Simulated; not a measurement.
# How long does CCSD(T) take for AlSiN2?

AlSiN2 (SMILES [N-]=[Si]=[N][Al]) has 4 atoms, and is taken here with a charge of −1 and with spin multiplicity 1. A run at the CCSD(T)/def2-SVPD level (88 basis functions) needed 3.3 s, on 1 thread of an Arm Neoverse V1. Every run below took under ten seconds.

Neighbour distances: Si–N 1.58 to 1.63 Å, Al–N 1.74 Å. Single points, run with an electronic-structure code. Hardware for each run: 1 thread of an Arm Neoverse V1.
- PBE0 (def2-TZVPD, 160 functions; also forces): 5.4 s; energy −641.12772 hartree, HOMO–LUMO gap 4.31 eV
- MP2 (def2-TZVPPD, 170 functions; 12 frozen orbitals): 4.8 s; energy −640.37812 hartree, correlation energy −0.60484 hartree
- CCSD(T) (def2-SVPD, 88 functions; 12 frozen orbitals): 3.3 s; energy −640.01399 hartree, correlation energy −0.55491 hartree

No ratio to PBE0/def2-TZVPD is drawn for MP2/def2-TZVPPD or CCSD(T)/def2-SVPD, since the runs differ in settings.

Another geometry was used too. Neighbour distances: Si–N 1.57 to 1.66 Å, Al–N 1.74 Å. Single point, run with an electronic-structure code. Settings: def2-SVPD (88 functions); no search from other starts. r²SCAN-D4 took 2.4 s on 1 thread of an Arm Neoverse V1. Result: energy −641.07571 hartree.

The CCSD(T)/def2-SVPD run was launched with `dft run input.yaml --threads 1 --pin off --max-ram 2610MiB --events-out events.jsonl --progress --plain --runs-dir runs`.

Times are wall-clock times, each measured once on a host shared with other jobs, which makes it rough. The program was a development build of December 2026, and later builds may differ in speed. Unless noted, its times include a search for a lower state from other starts. Results belong to these settings; their convergence is not shown here.
